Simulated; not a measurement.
# WBr5 at 3 levels of theory: results, times and hardware

WBr5 has 6 atoms, and is taken here with a charge of +1 and with spin multiplicity 1. A run at the HSE06-D3(BJ)-ATM/def2-TZVP level (280 basis functions) took 15 s, on 4 threads of an Arm Neoverse V2. Every run below took under a minute.

Neighbour distances: W–Br 2.41 to 2.50 Å. Single points, computed with an electronic-structure code. Settings: def2-TZVP (280 functions); core potential. Each run used 4 threads of an Arm Neoverse V2.
- PBE-D4 (no search from other starts; started from an earlier run): 6.0 s; energy −12935.94998 hartree, HOMO–LUMO gap 1.51 eV
- HSE06-D3(BJ)-ATM: 15 s; energy −12936.32752 hartree
- PBE0-D4 (no search from other starts): 14 s; energy −12936.30219 hartree, HOMO–LUMO gap 3.11 eV

No ratio to PBE-D4 is drawn for HSE06-D3(BJ)-ATM or PBE0-D4, since the runs differ in settings.

The HSE06-D3(BJ)-ATM run was launched with `dft run in.yaml --threads 4 --pin off --events-out ev --progress --plain --max-ram 4787MiB`.

Each time is the wall time of a single run on a shared host, where other jobs can slow it. The times of the program are those of a development build of December 2026. Unless noted, its times include a search for a lower state from other starts. The results hold for the settings shown, and need not be converged.
